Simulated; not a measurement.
# How long does B3LYP take for HfN2H6OF2?

HfN2H6OF2 has 12 atoms, and is taken here as neutral and with spin multiplicity 1. A geometry optimisation at the B3LYP-D4/def2-SVP level (132 basis functions) finished in 43 s, on 4 threads of an Arm Neoverse V2.

Neighbour distances at the start: Hf–F 1.93 to 1.97 Å, Hf–N 2.03 to 2.04 Å, O–H 0.97 to 0.99 Å, N–H 1.02 Å. No bond of normal length joins HfN2H4F2 and H2O, which come within 2.12 Å. Geometry optimisation, run with an electronic-structure code. Settings: def2-SVP (132 functions); core potential. B3LYP-D4 took 43 s on 4 threads of an Arm Neoverse V2. Result: energy −436.05022 hartree, dipole 4.03 D.

Neighbour distances at the start: Hf–F 1.92 to 1.93 Å, Hf–N 2.04 to 2.16 Å, O–H 0.98 to 1.00 Å, N–H 1.03 Å. No bond of normal length joins HfN2H4F2 and H2O, which come within 2.25 Å. Geometry optimisation, run with an electronic-structure code. Settings: def2-SVP (132 functions); core potential. PBE-D4 took 21 s on 4 threads of an Arm Neoverse V1. Result: energy −435.64039 hartree, dipole 4.37 D.

The B3LYP-D4 run was launched with `dft run input.yaml --threads 4 --pin off --max-ram 5120MiB --backend cpu --events-out ev --progress --plain --runs-dir out`.

Each time is the wall time of a single run on a shared host, where other jobs can slow it. The times of the program are those of a development build of December 2026. Unless noted, its times include a search for a lower state from other starts. Results belong to these settings; their convergence is not shown here.
